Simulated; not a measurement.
# How long does CCSD(T) take for CH5GeO?

CH5GeO (SMILES [CH3][GeH2][O-]) has 8 atoms, and is taken here with a charge of −1 and with spin multiplicity 1. A run at the CCSD(T)/def2-SVPD level (121 basis functions) finished in 18 s, on 2 threads of an Arm Neoverse V1. Every run below took under a minute.

Neighbour distances: Ge–O 1.72 Å, Ge–C 2.02 Å, Ge–H 1.61 Å, C–H 1.11 Å. Single points, computed with an electronic-structure code. Each run used 2 threads of an Arm Neoverse V1.
- MP2 (def2-TZVPPD, 216 functions; 11 frozen orbitals): 4.5 s; energy −2191.76842 hartree, correlation energy −0.71637 hartree
- CCSD(T) (def2-SVPD, 121 functions; 11 frozen orbitals): 18 s; energy −2191.31521 hartree, correlation energy −0.66105 hartree

No cost ratio is given, since the runs differ in settings.

Another geometry was used too. Neighbour distances: Ge–O 1.62 Å, Ge–C 2.01 Å, Ge–H 1.58 Å, C–H 1.09 Å. Single point, run with an electronic-structure code. Settings: def2-SVPD (121 functions); no search from other starts. r²SCAN-D4 took 2.0 s on 2 threads of an Arm Neoverse V1. Result: energy −2192.95164 hartree.

The CCSD(T)/def2-SVPD run was launched with `dft run input.yaml --threads 2 --pin off --max-ram 4350MiB --events-out events.jsonl --progress --plain --runs-dir runs`.

Each time is the wall time of a single run on a shared host, where other jobs can slow it. The program was a development build of December 2026, and later builds may differ in speed. Unless noted, its times include a search for a lower state from other starts. Results belong to these settings; their convergence is not shown here.
